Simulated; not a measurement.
# How long does PBE0 take for C2H7ClFGa?

C2H7ClFGa has 12 atoms, and is taken here as neutral and with spin multiplicity 1. A geometry optimisation at the PBE0-D4/def2-SVP level (127 basis functions) finished in 57 s, on 4 threads of an Arm Neoverse N1. Every run below took under a minute.

Neighbour distances at the start: Ga–Cl 2.14 Å, Ga–F 1.78 Å, Ga–C 1.94 Å, C–H 1.09 to 1.10 Å. No bond of normal length joins CH3ClFGa and CH4, which come within 2.19 Å. Geometry optimisation, run with an electronic-structure code. Settings: def2-SVP (127 functions). PBE0-D4 took 57 s on 4 threads of an Arm Neoverse N1. Result: energy −2564.31113 hartree, dipole 3.08 D.

Neighbour distances at the start: Ga–Cl 2.17 Å, Ga–F 1.74 Å, Ga–C 1.96 Å, C–H 1.11 Å. No bond of normal length joins CH3ClFGa and CH4, which come within 2.13 Å. Geometry optimisation, computed with an electronic-structure code. Settings: def2-SVP (127 functions). PBE took 35 s on 4 threads of an AMD EPYC 7R43 (Zen 3). Result: energy −2564.20291 hartree, dipole 3.03 D.

The PBE0-D4 run was launched with `dft run input.yaml --threads 4 --pin off --max-ram 5120MiB --backend cpu --events-out ev --progress --plain --runs-dir out`.

Times are wall-clock times, each measured once on a shared host, where other jobs can slow it. The program was a development build of December 2026, and later builds may differ in speed. Unless noted, its times include a search for a lower state from other starts. The results hold for the settings shown, and need not be converged.
